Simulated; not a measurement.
What HF and r²SCAN cost for C7H6S

C7H6S (SMILES C1=CC1c1ccsc1) has 14 atoms, and is taken here as neutral and with spin multiplicity 1. A run at the r²SCAN-D4/def2-SVP level (146 basis functions) needed 2.1 s, on 4 threads of an Arm Neoverse V1.

Neighbour distances: C–S 1.72 Å, C–C 1.30 to 1.50 Å, C–H 1.06 to 1.09 Å. Single points, computed with an electronic-structure code. Each run used 4 threads of an Arm Neoverse V1.

Method     Basis                     Energy (hartree)  Wall time  Notes
r²SCAN-D4  def2-SVP (146 functions)  −667.92758        2.1 s      no search from other starts
HF         STO-3G (50 functions)     −658.35054        0.22 s

No cost ratio is given, since the runs differ in settings.

The r²SCAN-D4/def2-SVP run was launched with:
    dft run input.yaml --threads 4 --pin off --max-ram 7830MiB --events-out events.jsonl --progress --plain --runs-dir runs

Each time is the wall time of a single run on a host shared with other jobs, which makes it rough. The times of the program are those of a development build of December 2026. Unless noted, its times include a search for a lower state from other starts. Results belong to these settings; their convergence is not shown here.
